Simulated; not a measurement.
# C3H15NSi3: results and run times by method

C3H15NSi3 has 22 atoms, and is taken here as neutral and with spin multiplicity 1. A run at the CCSD(T)/def2-TZVPP level (460 basis functions) finished in 27 s, on one NVIDIA H100 GPU and 4 threads of an AMD EPYC 7R13 (Zen 3).

Neighbour distances: Si–N 1.73 to 1.76 Å, Si–C 1.87 Å, Si–H 1.49 Å, C–H 1.09 Å. The geometry need not be a minimum. Single points, computed with an electronic-structure code. Hardware for each run: one NVIDIA H100 GPU and 4 threads of an AMD EPYC 7R13 (Zen 3).

| Method | Basis | Energy (hartree) | Correlation energy (hartree) | HOMO–LUMO gap (eV) | Wall time | Notes |
| --- | --- | --- | --- | --- | --- | --- |
| BLYP-D4 | def2-TZVPP (460 functions) | −1046.70168 | – | – | 11 s |  |
| PBE-D4 | def2-TZVPP (460 functions) | −1046.08799 | – | – | 8.5 s |  |
| B97M-V | def2-TZVPP (460 functions) | −1046.56168 | – | – | 9.0 s |  |
| r²SCAN-D4 | def2-TZVPP (460 functions) | −1046.60124 | – | – | 7.5 s |  |
| B3LYP-D4 | def2-TZVPP (460 functions) | −1046.89581 | – | – | 8.0 s |  |
| PBE0-D4 | def2-TZVPP (460 functions) | −1046.21285 | – | 7.41 | 9.0 s |  |
| ωB97M-V | def2-TZVPP (460 functions) | −1046.61186 | – | – | 11 s |  |
| PBE-QIDH | def2-TZVPP (460 functions) | −1045.92567 | – | – | 10 s | 19 frozen orbitals |
| MP2 | def2-QZVPP (888 functions) | −1045.04379 | −1.20482 | – | 9.5 s | 19 frozen orbitals |
| RPA@PBE | def2-TZVPP (460 functions) | −1045.70564 | −1.99275 | – | 10 s | 19 frozen orbitals |
| CCSD(T) | def2-TZVPP (460 functions) | −1045.07114 | −1.26859 | – | 27 s | 19 frozen orbitals |

No ratio to PBE-D4/def2-TZVPP is drawn for the higher levels, because of different settings or a GPU on a shared host.

The CCSD(T)/def2-TZVPP run was launched with `dft run in.yaml --threads 4 --pin off --events-out ev --progress --plain --max-ram 66560MiB --backend cuda --devices 0, --max-vram 37GiB`.

Each time is the wall time of a single run on a shared host, where other jobs can slow it. Other jobs may have used the GPU too. The times of the program are those of a development build of December 2026. Unless noted, its times include a search for a lower state from other starts. The results hold for the settings shown, and need not be converged.
